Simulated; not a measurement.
# Timings for C6H9F2: HF and r²SCAN

C6H9F2 (SMILES C=C[C+](C)C(C)(F)F) has 17 atoms, and is taken here with a charge of +1 and with spin multiplicity 1. A run at the r²SCAN-D4/def2-SVP level (157 basis functions) finished in 2.1 s, on 4 threads of an Arm Neoverse V1. Every run below took under ten seconds.

Neighbour distances: C–F 1.35 Å, C–C 1.36 to 1.53 Å, C–H 1.08 to 1.11 Å. Single points, run with an electronic-structure code. Each one ran with 4 threads of an Arm Neoverse V1.
- r²SCAN-D4 (def2-SVP, 157 functions; no search from other starts): 2.1 s; energy −432.86626 hartree
- HF (STO-3G, 49 functions): 0.24 s; energy −425.48404 hartree

No cost ratio is given, since the runs differ in settings.

The r²SCAN-D4/def2-SVP run was launched with `dft run input.yaml --threads 4 --pin off --max-ram 7830MiB --events-out events.jsonl --progress --plain --runs-dir runs`.

Each time is the wall time of a single run on a host shared with other jobs, which makes it rough. The times of the program are those of a development build of December 2026. Unless noted, its times include a search for a lower state from other starts. The results hold for the settings shown, and need not be converged.
